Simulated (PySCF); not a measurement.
# The cost of calculations on C6H8O2Si

C6H8O2Si (SMILES CC(=O)OC1=CC=C[SiH2]1) has 17 atoms, and is taken here as neutral and with spin multiplicity 1. An NMR calculation at the PBE0/pcSseg-1 level (200 basis functions) finished in 1.8 min in PySCF, on 1 thread of an Intel Xeon at 2.5 GHz. Every run below took under five minutes.

Neighbour distances include: Si–C 1.89 to 1.90 Å, C–O 1.21 to 1.38 Å, C–C 1.34 to 1.50 Å, Si–H 1.46 Å. NMR calculation with fields on a grid, computed with PySCF 2.14.0 (with in-house routines). Settings: pcSseg-1 (200 functions); density fitting. PBE0 took 1.8 min on 1 thread of an Intel Xeon at 2.5 GHz. Result: mean C shielding 57.4 ppm, mean H shielding 27.14 ppm, HOMO–LUMO gap 4.94 eV.

Neighbour distances include: Si–C 1.89 to 1.90 Å, C–O 1.21 to 1.38 Å, C–C 1.34 to 1.50 Å, Si–H 1.46 Å. NMR calculation, computed with PySCF 2.14.0 (with in-house routines). Settings: pcSseg-1 (200 functions); density fitting; continuum solvent, chloroform. PBE took 46 s on 1 thread of an Intel Xeon Platinum 8259CL (Cascade Lake). Result: mean C shielding 54.6 ppm, mean H shielding 26.95 ppm, HOMO–LUMO gap 3.07 eV.

Each time is the wall time of a single run on a shared host, where other jobs can slow it. The results hold for the settings shown, and need not be converged.
